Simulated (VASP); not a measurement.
# ErYFe4 at 3 levels of theory: results, times and hardware

The system is a crystal of composition ErYFe4. A run at the r²SCAN level (6 atoms, 4×4×4 k mesh) needed 62 min in VASP, with 1 MPI rank on an AMD EPYC (Zen 5).

Cell: 6 atoms, space group F-43m, edges of 5.164 Å, angles of 60°, 16.23 Å³ per atom. Single points, computed with VASP 6.6.1. Settings: a 4×4×4 k mesh.

| Method | Basis | Gap (eV) | Pressure (GPa) | Net moment (μB) | Wall time | Hardware | Notes |
| --- | --- | --- | --- | --- | --- | --- | --- |
| PBE+U | PAW (Er, Fe, Y_sv), 600 eV | none | −9.6 | – | 7.9 min | 1 MPI rank, Intel Xeon Platinum 8488C (Sapphire Rapids) | U = 6 eV on Er; no spin polarisation |
| PBEsol+U | PAW (Er, Fe, Y_sv), 600 eV | none | −8.5 | 4.01 | 48 min | 1 MPI rank, Intel Xeon Platinum 8259CL (Cascade Lake) | U = 6 eV on Er; spin-polarised; also populations |
| r²SCAN | PAW (Er, Fe, Y_sv), 800 eV | none | 1.0 | 4.56 | 62 min | 1 MPI rank, AMD EPYC (Zen 5) | spin-polarised; also populations |

No ratio to PBE+U is drawn for r²SCAN, since the runs differ in hardware and settings. The time of r²SCAN includes a first step with PBE, which took 12 min.

Each step of the r²SCAN run was launched with `mpirun -np 1 vasp_std > vasp.out`.

Each time is the wall time of a single run on a host shared with other jobs, which makes it rough. Some runs may not have reached the lowest state. Results belong to these settings; their convergence is not shown here.
